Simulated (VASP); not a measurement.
The cost of calculations on YCd

The system is a crystal of composition YCd. A run at the r²SCAN level (2 atoms, 9×9×9 k mesh) finished in 85 s in VASP, with 1 MPI rank on an AMD EPYC 9R14 (Zen 4). Every run below took under five minutes.

Cell: 2 atoms, space group Pm-3m, edges of 3.719 Å, angles of 90°, 25.72 Å³ per atom. Single points, run with VASP 6.6.1. Settings: a 9×9×9 k mesh; no spin polarisation. Hardware for each run: 1 MPI rank on an AMD EPYC 9R14 (Zen 4).

Method  Basis                   Gap (eV)  Pressure (GPa)  Wall time  Notes
LDA     PAW (Cd, Y_sv), 500 eV  none      −3.7            14 s       also fields on a grid
PBE     PAW (Cd, Y_sv), 500 eV  none      1.6             16 s       also fields on a grid
r²SCAN  PAW (Cd, Y_sv), 550 eV  none      0.9             85 s

No ratio to PBE is drawn for r²SCAN, since the runs differ in settings. The time of r²SCAN includes a first step with PBE, which took 16 s.

Each step of the r²SCAN run was launched with:
    mpirun -np 1 vasp_std > vasp.out

Each time is the wall time of a single run on a host shared with other jobs, which makes it rough. Results belong to these settings; their convergence is not shown here.
